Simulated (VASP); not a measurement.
What PBEsol and r²SCAN cost for HfW8C8Cl4

The system is a slab of composition HfW8C8Cl4. A run at the r²SCAN-D3(BJ) level (21 atoms, 2×2×1 k mesh) took 37 min in VASP, with 1 MPI rank on an Intel Xeon.

Cell: 21 atoms, edges of 5.725, 5.725 and 17.211 Å, angles of 90°, 90° and 120°. Single point with forces and stress, run with VASP 6.6.1. Settings: plane waves to 520 eV with PAW (C, Cl, Hf_pv, W_sv); a 4×4×1 k mesh; no spin polarisation. PBEsol took 27 min with 1 MPI rank on an Intel Xeon. Result: no gap, largest force 0.106 eV/Å.

Another structure of this composition: 21 atoms, edges of 5.796, 5.796 and 19.243 Å, angles of 90°, 90° and 120°. Single point with forces, stress and fields on a grid, computed with VASP 6.6.1. Settings: plane waves to 580 eV with PAW (C, Cl, Hf_pv, W_sv); a 2×2×1 k mesh; no spin polarisation. r²SCAN-D3(BJ) took 37 min with 1 MPI rank on an Intel Xeon. Result: no gap, largest force 4.248 eV/Å.

The forces show that the atoms are well away from equilibrium. The time of r²SCAN-D3(BJ) includes a first step with PBE, which took 11 min.

Each step of the r²SCAN-D3(BJ) run was launched with:
    mpirun -np 1 vasp_std > vasp.out

Times are wall-clock times, each measured once on a host shared with other jobs, which makes it rough. The 2×2×1 mesh is coarse, and a denser one would cost more. The results hold for the settings shown, and need not be converged.
